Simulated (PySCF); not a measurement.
The cost of calculations on CH7GeOP

CH7GeOP (SMILES C[O][GeH2][PH2]) has 11 atoms, and is taken here as neutral and with spin multiplicity 1. An NMR calculation at the PBE0/pcSseg-1 level (134 basis functions) finished in 12 s in PySCF, on 1 thread of an Arm Neoverse V2. Every run below took under a minute.

Neighbour distances include: Ge–P 2.29 Å, Ge–O 1.77 Å, C–O 1.41 Å, Ge–H 1.53 Å. NMR calculations, computed with PySCF 2.14.0 (with in-house routines). Settings: pcSseg-1 (134 functions); density fitting. Each run used 1 thread of an Arm Neoverse V2.

Method  Mean C shielding (ppm)  Mean H shielding (ppm)  HOMO–LUMO gap (eV)  Wall time  Notes
BP86    120.3                   27.96                   5.13                13 s
PBE0    127.7                   28.15                   7.54                12 s       also field gradients

No ratio is drawn from the two times, since the runs differ in settings.

Times are wall-clock times, each measured once on a shared host, where other jobs can slow it. The results hold for the settings shown, and need not be converged.
